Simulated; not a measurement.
The cost of calculations on SiBrClF2

SiBrClF2 has 5 atoms, and is taken here with a charge of +1 and with spin multiplicity 2. A run at the B2PLYP/pcseg-2 level (171 basis functions) took 56 s, on 4 threads of an Arm Neoverse V1.

Neighbour distances: Si–Br 2.17 Å, Si–Cl 2.01 Å, Si–F 1.57 Å. Single point, run with an electronic-structure code. Settings: STO-3G (46 functions); unrestricted. CCSD (21 frozen orbitals) took 7.5 s on 4 threads of an Arm Neoverse V1. Result: energy −3480.84418 hartree, correlation energy −0.09535 hartree.

Another geometry was used too. Neighbour distances: Si–Br 2.15 Å, Si–Cl 2.00 Å, Si–F 1.62 to 1.63 Å. The geometry need not be a minimum. Single point, computed with an electronic-structure code. Settings: pcseg-2 (171 functions); unrestricted. B2PLYP (21 frozen orbitals) took 56 s on 4 threads of an Arm Neoverse V1. Result: energy −3522.72250 hartree.

The B2PLYP/pcseg-2 run was launched with:
    dft run in.yaml --threads 4 --pin off --events-out ev --progress --plain --max-ram 10444MiB

Times are wall-clock times, each measured once on a host shared with other jobs, which makes it rough. The times of the program are those of a development build of December 2026. Unless noted, its times include a search for a lower state from other starts. Results belong to these settings; their convergence is not shown here.
